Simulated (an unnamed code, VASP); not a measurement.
# What HSE06 cost for Si31C

The system is a periodic cell of composition Si31C. A run at the HSE06 level (64 atoms, 1×1×1 k mesh) finished in 6.2 min in VASP, on one NVIDIA H100 GPU and 4 MPI ranks on an AMD EPYC 7R13 (Zen 3).

Cell: 64 atoms, space group R-3m, edges of 10.742 Å, angles of 90°, 19.36 Å³ per atom. Single point with forces, stress and fields on a grid, computed with VASP 6.6.1. Settings: plane waves to 520 eV with PAW (C, Si); a 1×1×1 k mesh; no spin polarisation. HSE06 (PRECFOCK = Fast) took 6.2 min on one NVIDIA H100 GPU and 4 MPI ranks on an AMD EPYC 7R13 (Zen 3). Result: gap 1.15 eV, pressure 0.3 GPa, largest force 0.082 eV/Å.

The time of HSE06 includes a first step with PBE, which took 1.8 min. A busy host probably lengthened the run of HSE06.

Starting cell: 64 atoms, edges of 10.753 Å, angles of 90°, 19.43 Å³ per atom. Relaxation of the atoms and part of the cell, run with the unnamed code. Further output: populations. Settings: plane waves to 420 eV with PAW; a 1×1×1 shifted k mesh; no spin polarisation; PBEsol. Result: relaxed volume 19.36 Å³/atom, gap 1.25 eV.

A busy host probably lengthened the run of PBEsol.

Each step of the HSE06 run was launched with `mpirun -np 4 vasp_gam > vasp.out`.

Each time is the wall time of a single run on a shared host, where other jobs can slow it. Other jobs may have used the GPU too. Gaps are read on the k mesh, which can miss the band edges. The results hold for the settings shown, and need not be converged.
